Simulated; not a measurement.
Timings for Pb5: PBE, CCSD(T) and more

Pb5 has 5 atoms, and is taken here with a charge of +1 and with spin multiplicity 2. A run at the CCSD(T)/def2-SVP level (130 basis functions) finished in 3.7 min, on 4 threads of an Arm Neoverse V1, building on an earlier run. Every run below took under five minutes.

Neighbour distances: Pb–Pb 3.00 to 3.55 Å. Single points, computed with an electronic-structure code. Settings: unrestricted; no search from other starts; core potential; started from an earlier run. Each one ran with 4 threads of an Arm Neoverse V1.

Method     Basis                      Energy (hartree)  Correlation energy (hartree)  Wall time  Notes
PBE-D4     def2-TZVP (250 functions)  −964.51136        –                             9.5 s      also forces
r²SCAN-D4  def2-TZVP (250 functions)  −964.77726        –                             24 s
HF         def2-TZVP (250 functions)  −959.10763        –                             31 s
BHLYP-D4   def2-TZVP (250 functions)  −963.73062        –                             44 s
HSE06-D4   def2-TZVP (250 functions)  −964.33586        –                             21 s
PBE0-D4    def2-TZVP (250 functions)  −964.33608        –                             31 s
MP2        def2-TZVP (250 functions)  −961.10214        −1.99451                      58 s       20 frozen orbitals
CCSD(T)    def2-SVP (130 functions)   −959.60782        −0.52260                      3.7 min    20 frozen orbitals

No ratio to PBE-D4/def2-TZVP is drawn for the higher levels, since the runs differ in settings. ⟨S²⟩ of the unrestricted determinant reaches 1.73, against 0.75 for a pure spin state.

The CCSD(T)/def2-SVP run was launched with:
    dft run in.yaml --threads 4 --pin off --events-out ev --progress --plain --max-ram 4787MiB

Each time is the wall time of a single run on a host shared with other jobs, which makes it rough. The times of the program are those of a development build of December 2026. The results hold for the settings shown, and need not be converged.
